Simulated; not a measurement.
# AlSiNH4O at 3 levels of theory: results, times and hardware

AlSiNH4O (SMILES O=[SiH][NH][AlH2]) has 8 atoms, and is taken here as neutral and with spin multiplicity 1. A geometry optimisation at the PBE0/def2-SVP level (84 basis functions) needed 25 s, on 1 thread of an Intel Xeon Platinum 8375C (Ice Lake). Every run below took under a minute.

Neighbour distances include: Si–O 1.51 Å, Si–N 1.73 Å, Al–N 1.81 Å, Si–H 1.45 Å. Single points, computed with an electronic-structure code. Hardware for each run: 2 threads of an Intel Xeon at 2.5 GHz (Skylake/Cascade Lake).
- r²SCAN-D4 (def2-SVP, 84 functions; no search from other starts): 2.5 s; energy −663.94827 hartree, HOMO–LUMO gap 4.37 eV
- HF (STO-3G, 32 functions): 0.37 s; energy −654.48652 hartree

No ratio is drawn from the two times, since the runs differ in settings.

Neighbour distances at the start include: Si–O 1.51 Å, Si–N 1.73 Å, Al–N 1.81 Å, Si–H 1.45 Å. Geometry optimisation, computed with an electronic-structure code. Settings: def2-SVP (84 functions). PBE0 took 25 s on 1 thread of an Intel Xeon Platinum 8375C (Ice Lake). Result: energy −663.69676 hartree, dipole 4.10 D.

The PBE0/def2-SVP run was launched with `dft run input.yaml --threads 1 --pin off --max-ram 2048MiB --backend cpu --events-out ev --progress --plain --runs-dir out`.

Each time is the wall time of a single run on a host shared with other jobs, which makes it rough. The program was a development build of December 2026, and later builds may differ in speed. Unless noted, its times include a search for a lower state from other starts. The results hold for the settings shown, and need not be converged.
